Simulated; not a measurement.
CH3BOS at 8 levels of theory: results, times and hardware

CH3BOS has 7 atoms, and is taken here with a charge of +1 and with spin multiplicity 2. A run at the CCSD(T)/def2-TZVPP level (177 basis functions) needed 3.4 min, on 2 threads of an Arm Neoverse V1. Every run below took under five minutes.

Neighbour distances include: C–S 1.84 Å, B–S 1.81 Å, C–O 1.42 Å, B–O 1.37 Å. Single points, computed with an electronic-structure code. Settings: unrestricted. Hardware for each run: 2 threads of an Arm Neoverse V1.

Method     Basis                       Energy (hartree)  Correlation energy (hartree)  Wall time  Notes
PBE-D4     def2-TZVPP (177 functions)  −537.57799        –                             8.5 s
r²SCAN-D4  def2-TZVPP (177 functions)  −537.81121        –                             16 s
B3LYP-D4   def2-TZVPP (177 functions)  −537.94117        –                             8.0 s
PBE0-D4    def2-TZVPP (177 functions)  −537.61679        –                             7.5 s
ωB97M-V    def2-TZVPP (177 functions)  −537.84102        –                             20 s
B2PLYP     def2-TZVPP (177 functions)  −537.67806        –                             12 s       8 frozen orbitals
MP2        def2-QZVPP (331 functions)  −537.15862        −0.67163                      49 s       8 frozen orbitals
CCSD(T)    def2-TZVPP (177 functions)  −537.15821        −0.68885                      3.4 min    8 frozen orbitals

No ratio to PBE-D4/def2-TZVPP is drawn for the higher levels, because of different settings or searches for a lower state.

The CCSD(T)/def2-TZVPP run was launched with:
    dft run in.yaml --threads 2 --pin off --events-out ev --progress --plain --max-ram 4352MiB

Times are wall-clock times, each measured once on a host shared with other jobs, which makes it rough. The times of the program are those of a development build of December 2026. Unless noted, its times include a search for a lower state from other starts. The results hold for the settings shown, and need not be converged.
